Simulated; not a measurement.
Timings for C3H12AlNO: BLYP, CCSD(T) and more

C3H12AlNO (SMILES C[NH2+][Al-]([CH3])([CH3])[OH]) has 18 atoms, and is taken here as neutral and with spin multiplicity 1. A run at the CCSD(T)/def2-SVP level (148 basis functions) took 28 s, on 4 threads of an Arm Neoverse V1. Every run below took under a minute.

Neighbour distances include: Al–O 1.74 Å, Al–N 2.04 Å, Al–C 1.97 Å, C–N 1.47 Å. Single points, computed with an electronic-structure code. Each one ran with 4 threads of an Arm Neoverse V1.

Method     Basis                       Energy (hartree)  Correlation energy (hartree)  HOMO–LUMO gap (eV)  Dipole (D)  Wall time  Notes
BLYP-D4    def2-TZVPP (365 functions)  −494.07875        –                             4.63                –           3.9 s
revPBE-D4  def2-TZVPP (365 functions)  −494.05993        –                             4.78                –           3.9 s
B97M-V     def2-TZVPP (365 functions)  −494.07725        –                             5.27                –           17 s
r²SCAN-D4  def2-TZVPP (365 functions)  −493.99679        –                             5.71                3.81        9.0 s      also forces
BHLYP-D4   def2-TZVPP (365 functions)  −494.03296        –                             8.75                –           7.0 s
HSE06-D4   def2-TZVPP (365 functions)  −493.74047        –                             6.14                –           7.0 s
PBE0-D4    def2-TZVPP (365 functions)  −493.76184        –                             6.91                –           6.5 s
PBE-QIDH   def2-TZVPP (365 functions)  −493.63635        –                             –                   –           13 s       10 frozen orbitals
MP2        def2-TZVPP (365 functions)  −493.13113        −1.09676                      –                   –           9.0 s      10 frozen orbitals
RPA@PBE    def2-TZVPP (365 functions)  −493.79155        −1.81811                      –                   –           15 s       10 frozen orbitals
CCSD(T)    def2-SVP (148 functions)    −492.63162        −0.97531                      –                   –           28 s       10 frozen orbitals

At the same numerical settings on the same kind of machine, PBE-QIDH/def2-TZVPP took about 3.3 times as long as BLYP-D4/def2-TZVPP, MP2/def2-TZVPP about 2.3 times and RPA@PBE/def2-TZVPP about 3.7 times. No ratio to BLYP-D4/def2-TZVPP is drawn for r²SCAN-D4/def2-TZVPP or CCSD(T)/def2-SVP, since the runs differ in settings.

The CCSD(T)/def2-SVP run was launched with:
    dft run in.yaml --threads 4 --pin off --events-out ev --progress --plain --max-ram 11315MiB

Each time is the wall time of a single run on a shared host, where other jobs can slow it. The program was a development build of December 2026, and later builds may differ in speed. Unless noted, its times include a search for a lower state from other starts. The results hold for the settings shown, and need not be converged.
